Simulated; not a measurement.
# CHOS2 at 2 levels of theory: results, times and hardware

CHOS2 (SMILES O=C=S.[SH-]) has 5 atoms, and is taken here with a charge of −1 and with spin multiplicity 1. A run at the r²SCAN-D4/def2-SVPD level (105 basis functions) finished in 3.0 s, on 2 threads of an Intel Xeon at 2.5 GHz (Skylake/Cascade Lake). Every run below took under ten seconds.

Neighbour distances: C–S 1.57 Å, C–O 1.16 Å, S–H 1.33 Å. No bond of normal length joins COS and HS, which come within 2.47 Å. Single points, computed with an electronic-structure code. Hardware for each run: 2 threads of an Intel Xeon at 2.5 GHz (Skylake/Cascade Lake).
- r²SCAN-D4 (def2-SVPD, 105 functions; no search from other starts): 3.0 s; energy −909.92451 hartree, HOMO–LUMO gap 2.02 eV
- HF (STO-3G, 29 functions): 0.31 s; energy −897.90281 hartree

No cost ratio is given, since the runs differ in settings. The highest filled level lies above zero in at least one run, where the extra charge is then held only by the finite basis.

The r²SCAN-D4/def2-SVPD run was launched with `dft run input.yaml --threads 2 --pin off --max-ram 4350MiB --events-out events.jsonl --progress --plain --runs-dir runs`.

Times are wall-clock times, each measured once on a host shared with other jobs, which makes it rough. The program was a development build of December 2026, and later builds may differ in speed. Unless noted, its times include a search for a lower state from other starts. The results hold for the settings shown, and need not be converged.
